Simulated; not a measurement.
# The cost of calculations on C3H9CdN

C3H9CdN (SMILES [CH3][Cd][N](C)C) has 14 atoms, and is taken here as neutral and with spin multiplicity 1. A run at the PBE0/def2-SVP level (132 basis functions) finished in 40 s, on 1 thread of an Intel Xeon at 2.7 GHz. Every run below took under a minute.

Neighbour distances: Cd–N 2.13 Å, Cd–C 2.20 Å, C–N 1.45 Å, C–H 1.08 to 1.11 Å. Single points with forces, run with an electronic-structure code. Settings: core potential. Each one ran with 1 thread of an Intel Xeon at 2.7 GHz.
- HF (def2-SVP, 132 functions): 28 s; energy −339.91524 hartree, HOMO–LUMO gap 8.80 eV, dipole 3.19 D
- PBE0 (def2-SVP, 132 functions): 40 s; energy −341.80460 hartree, HOMO–LUMO gap 3.68 eV, dipole 1.88 D
- r²SCAN50-D3(BJ)-ATM (def2-mTZVP, 136 functions): 21 s; energy −342.07848 hartree, dipole 2.47 D

On like hardware and at like settings, PBE0/def2-SVP took about 1.4 times as long as HF/def2-SVP. No ratio to HF/def2-SVP is drawn for r²SCAN50-D3(BJ)-ATM/def2-mTZVP, since the runs differ in settings.

The PBE0/def2-SVP run was launched with `dft run job.yaml --threads 1 --pin off --max-ram 3480MiB --events-out events.jsonl --progress --plain --runs-dir runs`.

Each time is the wall time of a single run on a shared host, where other jobs can slow it. The program was a development build of December 2026, and later builds may differ in speed. Unless noted, its times include a search for a lower state from other starts. Results belong to these settings; their convergence is not shown here.
